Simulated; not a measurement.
# The cost of calculations on GeSiCl2

GeSiCl2 (SMILES Cl[Si](Cl)=[Ge]) has 4 atoms, and is taken here as neutral and with spin multiplicity 3, which need not be its ground state. A run at the PBE0/def2-TZVPD level (189 basis functions) took 51 s, on 1 thread of an AMD EPYC (Zen 3). Every run below took under a minute.

Neighbour distances: Ge–Si 2.26 Å, Si–Cl 2.05 Å. Single points, run with an electronic-structure code. Settings: unrestricted. Hardware for each run: 1 thread of an AMD EPYC (Zen 3).
- r²SCAN-D4 (def2-SVP, 86 functions; no search from other starts): 11 s; energy −3286.20806 hartree
- HF (STO-3G, 45 functions): 4.5 s; energy −3246.52647 hartree

No cost ratio is given, since the runs differ in settings.

Another geometry was used too. Neighbour distances: Ge–Si 2.34 Å, Si–Cl 2.07 Å. Single point with forces, run with an electronic-structure code. Settings: def2-TZVPD (189 functions); unrestricted. PBE0 took 51 s on 1 thread of an AMD EPYC (Zen 3). Result: energy −3286.29450 hartree, dipole 0.56 D.

The PBE0/def2-TZVPD run was launched with `dft run input.yaml --threads 1 --pin off --max-ram 2610MiB --events-out events.jsonl --progress --plain --runs-dir runs`.

Times are wall-clock times, each measured once on a host shared with other jobs, which makes it rough. The times of the program are those of a development build of December 2026. Unless noted, its times include a search for a lower state from other starts. The results hold for the settings shown, and need not be converged.
